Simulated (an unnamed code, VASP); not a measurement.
# The cost of calculations on Mg63Si32

The system is a supercell of composition Mg63Si32. A run at the HSE06 level (95 atoms, 1×1×1 shifted k mesh) finished in 2.3 min in the unnamed code, on one NVIDIA GB300 GPU and 8 threads of an Arm Neoverse V2.

Cell: 95 atoms, edges of 12.649 Å, angles of 90°, 21.31 Å³ per atom. Single point with forces, populations and analysis of states, run with the unnamed code. Settings: plane waves to 420 eV with PAW; a 1×1×1 shifted k mesh; spin-polarised; symmetry off. HSE06 took 2.3 min on one NVIDIA GB300 GPU and 8 threads of an Arm Neoverse V2. Result: largest force 0.022 eV/Å.

At one k point in this cell, the results of HSE06 may be off.

Cell: 95 atoms, edges of 12.649 Å, angles of 90°, 21.31 Å³ per atom. Its atoms' positions may differ from those above. Single point with forces and stress, computed with VASP 6.6.1. Settings: plane waves to 520 eV with PAW (Mg, Si); a 1×1×1 shifted k mesh; no spin polarisation; symmetry off; PBEsol. Result: no gap, pressure 0.0 GPa, largest force 0.054 eV/Å.

A busy host probably lengthened the run of PBEsol.

The HSE06 run was launched with `dft run in.yaml --threads 8 --pin off --max-ram 118750MiB --runs-dir r --events-out ev --progress --plain --backend cuda --devices 0,`.

Times are wall-clock times, each measured once on a host shared with other jobs, which makes it rough. Other jobs may have used the GPU too. The unnamed code was a development build of December 2026, and later builds may differ in speed. With spin, its times can include a search for a lower state. The 1×1×1 mesh is coarse, and a denser one would cost more. The results hold for the settings shown, and need not be converged.
